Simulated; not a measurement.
# NaTa8O20 at 3 levels of theory: results, times and hardware

The system is a supercell of composition NaTa8O20 with a charge of +1 per cell. A run at the HSE06 level (29 atoms, 1×1×1 shifted k mesh) took 23 s, on 8 threads of an Intel Xeon Platinum 8488C (Sapphire Rapids), building on an earlier run. Every run below took under a minute.

Cell: 29 atoms, edges of 12.505, 6.727 and 13.272 Å, angles of 68.6°, 30.1° and 81.3°, 16.82 Å³ per atom. Single points with forces, computed with an electronic-structure code. Settings: a 1×1×1 shifted k mesh; no spin polarisation.

| Method | Basis | Gap (eV) | Largest force (eV/Å) | Wall time | Hardware | Notes |
| --- | --- | --- | --- | --- | --- | --- |
| PBEsol | PAW (an earlier set), 550 eV | 3.48 | 0.009 | 5.9 s | 1 × NVIDIA H100 + 2 threads, AMD EPYC 7R13 (Zen 3) |  |
| r²SCAN | PAW (an earlier set), 500 eV | 3.95 | 0.140 | 5.2 s | 1 × NVIDIA H100 + 2 threads, AMD EPYC 7R13 (Zen 3) |  |
| HSE06 | PAW (an earlier set), 420 eV | 5.02 | 0.283 | 23 s | 8 threads, Intel Xeon Platinum 8488C (Sapphire Rapids) | started from an earlier run; also populations and analysis of states |
| HSE06 | PAW (an earlier set), 420 eV | 5.02 | 0.283 | 10 s | 1 × NVIDIA H100 + 2 threads, AMD EPYC 7R13 (Zen 3) | started from an earlier run; also populations and analysis of states |

No ratio to PBEsol is drawn for r²SCAN, HSE06 (CPU) or HSE06 (GPU), since the runs differ in hardware or settings.

The HSE06 (CPU) run was launched with `dft run input.yaml --threads 8 --pin off --max-ram 19783MiB --backend cpu --events-out ev --progress --plain --runs-dir out`.

Times are wall-clock times, each measured once on a shared host, where other jobs can slow it. Other jobs may have used the GPU too. The program was a development build of December 2026, and later builds may differ in speed. Gaps lie between the cell's highest filled and lowest empty level on the k mesh. The 1×1×1 mesh is coarse, and a denser one would cost more. Results belong to these settings; their convergence is not shown here.
